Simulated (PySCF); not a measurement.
# Timings for C3H7NO2: B97-D, B3LYP and more

C3H7NO2 (SMILES CCC[N+](=O)[O-]) has 13 atoms, and is taken here as neutral and with spin multiplicity 1. An NMR calculation at the B3LYP/pcSseg-1 level (137 basis functions) finished in 9.6 s in PySCF, on 1 thread of an Arm Neoverse V1. Every run below took under a minute.

Neighbour distances: N–O 1.21 Å, C–N 1.50 Å, C–C 1.51 to 1.52 Å, C–H 1.10 Å. NMR calculations, run with PySCF 2.14.0 (with in-house routines). Settings: pcSseg-1 (137 functions); density fitting. Each one ran with 1 thread of an Arm Neoverse V1.

| Method | Mean C shielding (ppm) | Mean H shielding (ppm) | HOMO–LUMO gap (eV) | Wall time |
| --- | --- | --- | --- | --- |
| B97-D | 141.3 | 29.30 | 4.02 | 17 s |
| KT2 | 146.0 | 29.09 | 4.22 | 17 s |
| B3LYP | 141.1 | 29.29 | 6.30 | 9.6 s |
| PBE0 | 147.4 | 29.19 | 6.89 | 9.4 s |
| mPW1PW91 | 146.4 | 29.23 | 6.89 | 9.7 s |

At the same numerical settings on the same kind of machine, PBE0 took about 0.56 times as long as B97-D. A ratio under one can come from fewer iterations or a quieter host.

Times are wall-clock times, each measured once on a host shared with other jobs, which makes it rough. The results hold for the settings shown, and need not be converged.
